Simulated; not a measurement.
# What HF and r²SCAN cost for CH2AlFSn

CH2AlFSn (SMILES [F][Al]1[CH2][Sn]1) has 6 atoms, and is taken here as neutral and with spin multiplicity 3, which need not be its ground state. A run at the r²SCAN-D4/def2-SVP level (82 basis functions) took 1.5 s, on 2 threads of an Intel Xeon 6975P-C (Granite Rapids). Every run below took under ten seconds.

Neighbour distances include: Al–Sn 2.57 Å, Sn–C 2.36 Å, Al–F 1.66 Å, Al–C 2.01 Å. Single points, run with an electronic-structure code. Settings: unrestricted. Hardware for each run: 2 threads of an Intel Xeon 6975P-C (Granite Rapids).

| Method | Basis | Energy (hartree) | Wall time | Notes |
| --- | --- | --- | --- | --- |
| r²SCAN-D4 | def2-SVP (82 functions) | −595.69612 | 1.5 s | no search from other starts; core potential |
| HF | STO-3G (48 functions) | −6338.83747 | 0.94 s |  |

No cost ratio is given, since the runs differ in settings.

The r²SCAN-D4/def2-SVP run was launched with `dft run input.yaml --threads 2 --pin off --max-ram 4350MiB --events-out events.jsonl --progress --plain --runs-dir runs`.

Each time is the wall time of a single run on a host shared with other jobs, which makes it rough. The times of the program are those of a development build of December 2026. Unless noted, its times include a search for a lower state from other starts. The results hold for the settings shown, and need not be converged.
